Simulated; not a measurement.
# The cost of calculations on C4H8K

C4H8K has 13 atoms, and is taken here with a charge of +1 and with spin multiplicity 1. A run at the r²SCAN-D4/def2-SVP level (120 basis functions) took 3.3 s, on 2 threads of an Arm Neoverse V1. Every run below took under ten seconds.

Neighbour distances: K–C 2.94 to 3.12 Å, C–C 1.50 to 1.51 Å, K–H 2.52 to 2.86 Å, C–H 1.08 to 1.10 Å. Single points, computed with an electronic-structure code. Hardware for each run: 2 threads of an Arm Neoverse V1.
- r²SCAN-D4 (def2-SVP, 120 functions; no search from other starts): 3.3 s; energy −756.64933 hartree
- HF (STO-3G, 41 functions): 0.22 s; energy −747.27184 hartree

No cost ratio is given, since the runs differ in settings.

The r²SCAN-D4/def2-SVP run was launched with `dft run input.yaml --threads 2 --pin off --max-ram 4350MiB --events-out events.jsonl --progress --plain --runs-dir runs`.

Each time is the wall time of a single run on a host shared with other jobs, which makes it rough. The times of the program are those of a development build of December 2026. Unless noted, its times include a search for a lower state from other starts. The results hold for the settings shown, and need not be converged.
